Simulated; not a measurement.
# Timings for SnGeHBrF2: r²SCAN, CCSD(T) and more

SnGeHBrF2 has 6 atoms, and is taken here as neutral and with spin multiplicity 1. A run at the CCSD(T)/def2-SVP level (123 basis functions) took 17 s, on 2 threads of an Intel Xeon 6975P-C (Granite Rapids). Every run below took under a minute.

Neighbour distances: Ge–Br 2.40 Å, Sn–F 2.22 Å, Ge–F 1.97 Å, Sn–H 1.81 Å. Single points, run with an electronic-structure code. Settings: core potential. Each run used 2 threads of an Intel Xeon 6975P-C (Granite Rapids).

| Method | Basis | Energy (hartree) | Correlation energy (hartree) | Wall time | Notes |
| --- | --- | --- | --- | --- | --- |
| MP2 | def2-TZVPP (222 functions) | −5062.14688 | −1.32180 | 6.0 s | 24 frozen orbitals |
| CCSD(T) | def2-SVP (123 functions) | −5060.93473 | −0.94723 | 17 s | 24 frozen orbitals |

No ratio is drawn from the two times, since the runs differ in settings.

Another geometry was used too. Neighbour distances: Ge–Br 2.33 Å, Sn–F 2.33 Å, Ge–F 2.19 Å, Sn–H 1.88 Å. Single point, run with an electronic-structure code. Settings: def2-SVP (123 functions); no search from other starts; core potential. r²SCAN-D4 took 1.4 s on 2 threads of an Intel Xeon 6975P-C (Granite Rapids). Result: energy −5065.11717 hartree, HOMO–LUMO gap 3.26 eV.

The CCSD(T)/def2-SVP run was launched with `dft run input.yaml --threads 2 --pin off --max-ram 4350MiB --events-out events.jsonl --progress --plain --runs-dir runs`.

Each time is the wall time of a single run on a shared host, where other jobs can slow it. The times of the program are those of a development build of December 2026. Unless noted, its times include a search for a lower state from other starts. The results hold for the settings shown, and need not be converged.
